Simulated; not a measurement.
What PBE and CCSD(T) cost for CH2AlFSi

CH2AlFSi has 6 atoms, and is taken here as neutral and with spin multiplicity 1. A run at the CCSD(T)/def2-TZVPP level (174 basis functions) took 31 s, on 2 threads of an Arm Neoverse V1. Every run below took under a minute.

Neighbour distances include: Al–Si 2.27 Å, Si–F 1.60 Å, Si–C 1.73 Å, Al–C 1.90 Å. Single points, run with an electronic-structure code. Settings: def2-TZVPP (174 functions). Each one ran with 2 threads of an Arm Neoverse V1.

Method     Energy (hartree)  Correlation energy (hartree)  HOMO–LUMO gap (eV)  Wall time  Notes
PBE-D4     −670.71349        –                             –                   1.9 s
r²SCAN-D4  −671.02124        –                             –                   4.6 s
B3LYP-D4   −671.18599        –                             –                   2.9 s
PBE0-D4    −670.76000        –                             5.85                2.8 s
ωB97M-V    −671.06177        –                             –                   9.5 s
CCSD(T)    −670.01597        −0.64082                      –                   31 s       12 frozen orbitals

At the same numerical settings on the same kind of machine, r²SCAN-D4 took about 2.4 times as long as PBE-D4, ωB97M-V about 5.0 times and CCSD(T) about 16 times.

The CCSD(T) run was launched with:
    dft run in.yaml --threads 2 --pin off --events-out ev --progress --plain --max-ram 4352MiB

Each time is the wall time of a single run on a shared host, where other jobs can slow it. The times of the program are those of a development build of December 2026. Unless noted, its times include a search for a lower state from other starts. Results belong to these settings; their convergence is not shown here.
